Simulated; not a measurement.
# Timings for AgN3H9: PBE, CCSD(T) and more

AgN3H9 has 13 atoms, and is taken here with a charge of +1 and with spin multiplicity 1. A run at the CCSD(T)/def2-TZVP level (187 basis functions) needed 99 s, on 4 threads of an Arm Neoverse V1, building on an earlier run. Every run below took under five minutes.

Neighbour distances: Ag–N 2.29 to 2.30 Å, N–H 1.02 Å. Single points, computed with an electronic-structure code. Settings: no search from other starts. Hardware for each run: 4 threads of an Arm Neoverse V1.

| Method | Basis | Energy (hartree) | Correlation energy (hartree) | HOMO–LUMO gap (eV) | Wall time | Notes |
| --- | --- | --- | --- | --- | --- | --- |
| PBE-D4 | def2-TZVP (187 functions) | −316.40483 | – | 4.36 | 1.4 s | core potential; started from an earlier run |
| revPBE-D4 | def2-TZVP (187 functions) | −316.62372 | – | 4.36 | 1.4 s | core potential; started from an earlier run |
| B97M-V | def2-TZVP (187 functions) | −316.55660 | – | 4.72 | 7.0 s | core potential; started from an earlier run |
| r²SCAN-D4 | def2-TZVP (187 functions) | −316.55278 | – | 4.97 | 2.7 s | core potential; started from an earlier run |
| HF | STO-3G (51 functions) | −5312.92630 | – | 11.13 | 0.30 s |  |
| CAM-B3LYP-D4 | def2-TZVP (187 functions) | −316.49759 | – | 9.08 | 2.1 s | core potential; started from an earlier run |
| r²SCAN0-D4 | def2-TZVP (187 functions) | −316.49222 | – | 7.26 | 3.2 s | core potential; started from an earlier run |
| ωB97X-V | def2-TZVP (187 functions) | −316.51852 | – | 11.15 | 6.5 s | core potential; started from an earlier run |
| B2PLYP | def2-TZVP (187 functions) | −316.31046 | – | – | 3.4 s | 3 frozen orbitals; core potential; started from an earlier run |
| RPA@PBE | def2-TZVP (187 functions) | −316.31827 | −1.71221 | – | 3.6 s | 3 frozen orbitals; core potential; started from an earlier run |
| CCSD(T) | def2-TZVP (187 functions) | −315.85222 | −1.19465 | – | 99 s | 3 frozen orbitals; core potential; started from an earlier run |

No ratio to PBE-D4/def2-TZVP is drawn for the higher levels, because of a start from an earlier run.

The CCSD(T)/def2-TZVP run was launched with `dft run in.yaml --threads 4 --pin off --events-out ev --progress --plain --max-ram 3916MiB`.

Times are wall-clock times, each measured once on a shared host, where other jobs can slow it. The times of the program are those of a development build of December 2026. The results hold for the settings shown, and need not be converged.
